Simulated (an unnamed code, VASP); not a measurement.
RuCl2: PBE and r²SCAN

The system is a crystal of composition RuCl2. A relaxation of cell and atoms at the r²SCAN level (3 atoms, 8×8×8 k mesh) finished in 61 s in the unnamed code, on 2 threads of an Arm Neoverse V1, building on an earlier run.

Starting cell: 3 atoms, space group R-3m, edges of 3.614, 3.614 and 6.290 Å, angles of 73.3°, 106.7° and 120°, 22.37 Å³ per atom. Relaxation of cell and atoms, computed with the unnamed code. Further output: DOS, Bader charges, populations and fields on a grid. Settings: plane waves to 500 eV with PAW; an 8×8×8 k mesh; no spin polarisation; started from an earlier run. r²SCAN took 61 s on 2 threads of an Arm Neoverse V1. Result: relaxed volume 21.19 Å³/atom, gap 1.49 eV.

Starting cell: 3 atoms, space group R-3m, edges of 6.004 Å, angles of 36°, 22.33 Å³ per atom. Relaxation of cell and atoms, run with VASP 6.6.1. Settings: plane waves to 500 eV with PAW (Cl, Ru_pv); a 6×6×6 k mesh; no spin polarisation; PBE. Result: relaxed volume 22.05 Å³/atom, gap 1.22 eV.

The r²SCAN run was launched with:
    dft run input.yaml --threads 2 --pin off --max-ram 2560MiB --backend cpu --events-out ev --progress --plain --runs-dir out

Each time is the wall time of a single run on a shared host, where other jobs can slow it. The times of the unnamed code are those of a development build of December 2026. Gaps are read on the k mesh, which can miss the band edges. Results belong to these settings; their convergence is not shown here.
